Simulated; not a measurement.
# How long does CCSDT(Q) take for SiNHCl?

SiNHCl has 4 atoms, and is taken here with a charge of +1 and with spin multiplicity 5, which need not be its ground state. A run at the CCSDT(Q)/cc-pVDZ level (55 basis functions) needed 37 s, on one NVIDIA H100 GPU and 2 threads of an AMD EPYC 7R13 (Zen 3). Every run below took under a minute.

Neighbour distances: Si–Cl 2.05 Å, Si–N 1.81 Å, N–H 1.03 Å. Single points, computed with an electronic-structure code. Settings: cc-pVDZ (55 functions); unrestricted.

| Method | Energy (hartree) | Correlation energy (hartree) | Wall time | Hardware | Notes |
| --- | --- | --- | --- | --- | --- |
| PBE | −804.12563 | – | 2.6 s | 1 thread, AMD EPYC 7R13 (Zen 3) |  |
| r²SCAN | −804.44363 | – | 5.0 s | 1 thread, AMD EPYC 7R13 (Zen 3) |  |
| HF | −803.04279 | – | 1.4 s | 1 thread, AMD EPYC 7R13 (Zen 3) |  |
| B3LYP | −804.54743 | – | 2.9 s | 1 thread, AMD EPYC 7R13 (Zen 3) |  |
| PBE0 | −804.18612 | – | 2.7 s | 1 thread, AMD EPYC 7R13 (Zen 3) |  |
| ωB97M-V | −804.44756 | – | 9.0 s | 1 thread, AMD EPYC 7R13 (Zen 3) |  |
| B2PLYP | −804.19343 | – | 2.7 s | 1 thread, AMD EPYC 7R13 (Zen 3) | 11 frozen orbitals |
| RPA@PBE | −803.53498 | −0.56795 | 4.4 s | 1 thread, AMD EPYC 7R13 (Zen 3) | 11 frozen orbitals |
| CCSD(T) | −803.36806 | −0.32526 | 11 s | 1 thread, AMD EPYC 7R13 (Zen 3) | 11 frozen orbitals |
| CCSDT(Q) | −803.37094 | −0.32814 | 37 s | 1 × NVIDIA H100 + 2 threads, AMD EPYC 7R13 (Zen 3) | 11 frozen orbitals |

No ratio to PBE is drawn for the higher levels, because of different hardware or searches for a lower state. CCSDT(Q) lies 2.88 millihartree below CCSD(T).

The CCSDT(Q) run was launched with `dft run in.yaml --threads 2 --pin off --events-out ev --progress --plain --max-ram 24576MiB --backend cuda --devices 0, --max-vram 18GiB`.

Each time is the wall time of a single run on a host shared with other jobs, which makes it rough. Other jobs may have used the GPU too. The program was a development build of December 2026, and later builds may differ in speed. Unless noted, its times include a search for a lower state from other starts. The results hold for the settings shown, and need not be converged.
